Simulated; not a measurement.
# Timings for InSiH4OF3: RPBE and ωB97M-V

InSiH4OF3 has 10 atoms, and is taken here with a charge of +1 and with spin multiplicity 2. A run at the ωB97M-V/def2-mTZVPP level (179 basis functions) took 92 s, on 4 threads of an Arm Neoverse V2.

Neighbour distances include: In–F 1.93 to 1.96 Å, In–O 2.22 Å, Si–O 1.71 Å, Si–H 1.47 to 1.49 Å. Single points, computed with an electronic-structure code. Settings: core potential. Each one ran with 4 threads of an Arm Neoverse V2.
- RPBE-D3(BJ) (def2-TZVPP, 272 functions; restricted open-shell): 58 s; energy −856.72895 hartree
- ωB97M-V (def2-mTZVPP, 179 functions; unrestricted): 92 s; energy −856.45947 hartree

No cost ratio is given, since the runs differ in settings.

The ωB97M-V/def2-mTZVPP run was launched with `dft run in.yaml --threads 4 --pin off --events-out ev --progress --plain --max-ram 11315MiB`.

Times are wall-clock times, each measured once on a shared host, where other jobs can slow it. The times of the program are those of a development build of December 2026. Unless noted, its times include a search for a lower state from other starts. The results hold for the settings shown, and need not be converged.
